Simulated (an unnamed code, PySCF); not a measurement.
# The cost of calculations on C6H6FN

C6H6FN (SMILES C=Cc1cc(F)c[nH]1) has 14 atoms, and is taken here as neutral and with spin multiplicity 1. A run at the CCSD(T)/def2-SVP level (142 basis functions) finished in 82 s in the unnamed code, on 2 threads of an Arm Neoverse V1.

Neighbour distances include: C–F 1.34 Å, C–N 1.36 to 1.37 Å, C–C 1.33 to 1.44 Å, N–H 1.01 Å. NMR calculations, run with PySCF 2.14.0 (with in-house routines). Settings: pcSseg-1 (166 functions); density fitting. Each run used 1 thread of an Arm Neoverse V2.

| Method | Mean C shielding (ppm) | Mean H shielding (ppm) | HOMO–LUMO gap (eV) | Notes |
| --- | --- | --- | --- | --- |
| HCTH407 | 64.9 | 25.63 | 3.45 |  |
| PBE0 | 62.2 | 25.47 | 5.22 | also field gradients |

Another geometry was used too. Neighbour distances include: C–F 1.33 Å, C–N 1.37 Å, C–C 1.34 to 1.45 Å, N–H 1.01 Å. Single points, run with the unnamed code. Hardware for each run: 2 threads of an Arm Neoverse V1.

| Method | Basis | Energy (hartree) | Correlation energy (hartree) | Wall time | Notes |
| --- | --- | --- | --- | --- | --- |
| MP2 | def2-TZVPP (332 functions) | −386.09242 | −1.40019 | 25 s | 8 frozen orbitals |
| CCSD(T) | def2-SVP (142 functions) | −385.47189 | −1.21892 | 82 s | 8 frozen orbitals |

No cost ratio is given, since the runs differ in settings.

Neighbour distances include: C–F 1.34 Å, C–N 1.36 to 1.37 Å, C–C 1.33 to 1.44 Å, N–H 1.01 Å. Single point, run with the unnamed code. Settings: def2-SVP (142 functions); no search from other starts. r²SCAN-D4 took 3.9 s on 2 threads of an Arm Neoverse V1. Result: energy −386.31113 hartree, HOMO–LUMO gap 3.71 eV.

The CCSD(T)/def2-SVP run was launched with `dft run input.yaml --threads 2 --pin off --max-ram 5220MiB --events-out events.jsonl --progress --plain --runs-dir runs`.

Each time is the wall time of a single run on a shared host, where other jobs can slow it. The times of the unnamed code are those of a development build of December 2026. Unless noted, its times include a search for a lower state from other starts. Results belong to these settings; their convergence is not shown here.
